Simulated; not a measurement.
# CH6BInSi at 2 levels of theory: results, times and hardware

CH6BInSi has 10 atoms, and is taken here as neutral and with spin multiplicity 1. A run at the r²SCAN-D4/def2-SVP level (102 basis functions) needed 1.9 s, on 2 threads of an Intel Xeon Platinum 8259CL (Cascade Lake). Every run below took under ten seconds.

Neighbour distances include: In–Si 2.77 Å, B–Si 2.00 Å, B–C 1.65 Å, Si–H 1.51 Å. Single points, run with an electronic-structure code. Hardware for each run: 2 threads of an Intel Xeon Platinum 8259CL (Cascade Lake).
- r²SCAN-D4 (def2-SVP, 102 functions; no search from other starts; core potential): 1.9 s; energy −545.98342 hartree, HOMO–LUMO gap 1.13 eV
- HF (STO-3G, 52 functions): 0.67 s; energy −6033.63199 hartree

No cost ratio is given, since the runs differ in settings.

The r²SCAN-D4/def2-SVP run was launched with `dft run input.yaml --threads 2 --pin off --max-ram 4350MiB --events-out events.jsonl --progress --plain --runs-dir runs`.

Times are wall-clock times, each measured once on a shared host, where other jobs can slow it. The program was a development build of December 2026, and later builds may differ in speed. Unless noted, its times include a search for a lower state from other starts. Results belong to these settings; their convergence is not shown here.
